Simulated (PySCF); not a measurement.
The cost of calculations on C5H11BSi

C5H11BSi (SMILES BC1(C=C)[SiH2]C1C) has 18 atoms, and is taken here as neutral and with spin multiplicity 1. An NMR calculation at the PBE0/pcSseg-1 level (181 basis functions) finished in 33 s in PySCF, on 1 thread of an Arm Neoverse V1. Every run below took under a minute.

Neighbour distances include: Si–C 1.88 to 1.97 Å, C–C 1.33 to 1.54 Å, B–C 1.52 Å, Si–H 1.45 Å. NMR calculation with field gradients and fields on a grid, computed with PySCF 2.14.0 (with in-house routines). Settings: pcSseg-1 (181 functions); density fitting. PBE0 took 33 s on 1 thread of an Arm Neoverse V1. Result: mean C shielding 112.3 ppm, mean H shielding 27.80 ppm, HOMO–LUMO gap 5.60 eV.

Another geometry was used too. Neighbour distances include: Si–C 1.87 to 1.99 Å, C–C 1.34 to 1.53 Å, B–C 1.51 Å, Si–H 1.48 Å. NMR calculation, run with PySCF 2.14.0 (with in-house routines). Settings: pcSseg-1 (181 functions); density fitting. BP86 took 56 s on 1 thread of an Arm Neoverse N1. Result: mean C shielding 98.6 ppm, mean H shielding 27.57 ppm, HOMO–LUMO gap 3.88 eV.

Times are wall-clock times, each measured once on a host shared with other jobs, which makes it rough. Results belong to these settings; their convergence is not shown here.
